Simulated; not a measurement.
# How long does r²SCAN take for C3H2FMg?

C3H2FMg has 7 atoms, and is taken here with a charge of −1 and with spin multiplicity 1. A run at the r²SCAN-D4/def2-SVPD level (120 basis functions) took 0.74 s, on 2 threads of an AMD EPYC 9B45 (Zen 5). Every run below took under ten seconds.

Neighbour distances: Mg–F 1.79 Å, Mg–C 2.03 to 2.70 Å, C–C 1.26 to 1.34 Å, C–H 1.09 Å. Single points, run with an electronic-structure code. Hardware for each run: 2 threads of an AMD EPYC 9B45 (Zen 5).

| Method | Basis | Energy (hartree) | Wall time | Notes |
| --- | --- | --- | --- | --- |
| r²SCAN-D4 | def2-SVPD (120 functions) | −415.08090 | 0.74 s | no search from other starts |
| HF | STO-3G (31 functions) | −408.23162 | 0.08 s |  |

No ratio is drawn from the two times, since the runs differ in settings.

The r²SCAN-D4/def2-SVPD run was launched with `dft run input.yaml --threads 2 --pin off --max-ram 4350MiB --events-out events.jsonl --progress --plain --runs-dir runs`.

Times are wall-clock times, each measured once on a shared host, where other jobs can slow it. The times of the program are those of a development build of December 2026. Unless noted, its times include a search for a lower state from other starts. Results belong to these settings; their convergence is not shown here.
